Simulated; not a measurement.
# How long does HSE06 take for Si54HO108?

The system is a supercell of composition Si54HO108 with a charge of −1 per cell. A run at the HSE06 level (163 atoms, 1×1×1 shifted k mesh) finished in 2.0 min, on one NVIDIA GB300 GPU and 8 threads of an Arm Neoverse V2. Every run below took under five minutes.

Cell: 163 atoms, edges of 14.852, 14.852 and 10.886 Å, angles of 90°, 90° and 120°, 12.76 Å³ per atom. Single point with forces, populations and analysis of states, computed with an electronic-structure code. Settings: plane waves to 420 eV with PAW; a 1×1×1 shifted k mesh; no spin polarisation; symmetry off. HSE06 took 2.0 min on one NVIDIA GB300 GPU and 8 threads of an Arm Neoverse V2. Result: gap 5.51 eV, largest force 0.435 eV/Å.

Starting cell: 163 atoms, edges of 14.852, 14.852 and 10.886 Å, angles of 90°, 90° and 120°, 12.76 Å³ per atom. Its atoms' positions may differ from those above. Relaxation of the atoms, run with an electronic-structure code. Further output: populations. Settings: plane waves to 420 eV with PAW; a 1×1×1 shifted k mesh; no spin polarisation; symmetry off. PBEsol took 2.4 min on one NVIDIA GB300 GPU and 8 threads of an Arm Neoverse V2. Result: gap 3.84 eV.

The HSE06 run was launched with `dft run in.yaml --threads 8 --pin off --max-ram 118750MiB --runs-dir r --events-out ev --progress --plain --backend cuda --devices 0,`.

Times are wall-clock times, each measured once on a shared host, where other jobs can slow it. Other jobs may have used the GPU too. The program was a development build of December 2026, and later builds may differ in speed. Gaps lie between the cell's highest filled and lowest empty level on the k mesh. Results belong to these settings; their convergence is not shown here.
